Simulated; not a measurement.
# How long does RPA@PBE take for C8H11IS?

C8H11IS (SMILES C[S+](C)c1ccccc1.[I-]) has 21 atoms, and is taken here as neutral and with spin multiplicity 1. A run at the RPA@PBE/def2-SVP level (211 basis functions) needed 11 s, on 4 threads of an Arm Neoverse V2, building on an earlier run. Every run below took under a minute.

Neighbour distances: C–S 1.80 to 1.82 Å, C–C 1.39 to 1.40 Å, C–H 1.09 to 1.10 Å. No bond of normal length joins C8H11S and I, which come within 2.78 Å. Single points, computed with an electronic-structure code. Settings: no search from other starts. Each one ran with 4 threads of an Arm Neoverse V2.

| Method | Basis | Energy (hartree) | Correlation energy (hartree) | HOMO–LUMO gap (eV) | Wall time | Notes |
| --- | --- | --- | --- | --- | --- | --- |
| PBE-D4 | def2-SVP (211 functions) | −1006.40297 | – | 1.24 | 4.0 s | core potential; started from an earlier run |
| r²SCAN-D4 | def2-TZVP (401 functions) | −1007.38035 | – | 1.77 | 16 s | core potential; started from an earlier run |
| HF | STO-3G (87 functions) | −7549.38825 | – | 7.44 | 0.85 s |  |
| PBE0-D4 | def2-SVP (211 functions) | −1006.50256 | – | 3.03 | 7.0 s | core potential; started from an earlier run |
| B2PLYP | def2-SVPD (310 functions) | −1006.24143 | – | – | 27 s | 17 frozen orbitals; core potential |
| MP2 | def2-SVP (211 functions) | −1004.46938 | −1.33558 | – | 6.5 s | 17 frozen orbitals; core potential; started from an earlier run |
| RPA@PBE | def2-SVP (211 functions) | −1005.19409 | −2.14053 | – | 11 s | 17 frozen orbitals; core potential; started from an earlier run |

No ratio to PBE-D4/def2-SVP is drawn for the higher levels, because of different settings or a start from an earlier run.

The RPA@PBE/def2-SVP run was launched with `dft run in.yaml --threads 4 --pin off --events-out ev --progress --plain --max-ram 9574MiB`.

Each time is the wall time of a single run on a host shared with other jobs, which makes it rough. The times of the program are those of a development build of December 2026. The results hold for the settings shown, and need not be converged.
